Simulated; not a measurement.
# The cost of calculations on C2H6FGe

C2H6FGe (SMILES [CH3][Ge+]([CH3])[F]) has 10 atoms, and is taken here with a charge of +1 and with spin multiplicity 1. A run at the CCSD(T)/def2-SVP level (104 basis functions) finished in 18 s, on 2 threads of an Intel Xeon at 2.5 GHz (Skylake/Cascade Lake). Every run below took under a minute.

Neighbour distances: Ge–F 1.71 Å, Ge–C 1.92 Å, C–H 1.10 Å. Single points, computed with an electronic-structure code. Each run used 2 threads of an Intel Xeon at 2.5 GHz (Skylake/Cascade Lake).
- PBE0 (def2-TZVPD, 222 functions; also forces): 14 s; energy −2256.04654 hartree, HOMO–LUMO gap 7.12 eV
- MP2 (def2-TZVPP, 225 functions; 12 frozen orbitals): 11 s; energy −2254.72454 hartree, correlation energy −0.83205 hartree
- CCSD(T) (def2-SVP, 104 functions; 12 frozen orbitals): 18 s; energy −2254.14013 hartree, correlation energy −0.73346 hartree

No ratio to PBE0/def2-TZVPD is drawn for MP2/def2-TZVPP or CCSD(T)/def2-SVP, since the runs differ in settings.

Another geometry was used too. Neighbour distances: Ge–F 1.72 Å, Ge–C 2.00 Å, C–H 1.09 to 1.10 Å. Single point, run with an electronic-structure code. Settings: def2-SVP (104 functions); no search from other starts. r²SCAN-D4 took 3.3 s on 2 threads of an Intel Xeon at 2.5 GHz (Skylake/Cascade Lake). Result: energy −2255.91557 hartree.

The CCSD(T)/def2-SVP run was launched with `dft run input.yaml --threads 2 --pin off --max-ram 4350MiB --events-out events.jsonl --progress --plain --runs-dir runs`.

Each time is the wall time of a single run on a host shared with other jobs, which makes it rough. The program was a development build of December 2026, and later builds may differ in speed. Unless noted, its times include a search for a lower state from other starts. Results belong to these settings; their convergence is not shown here.
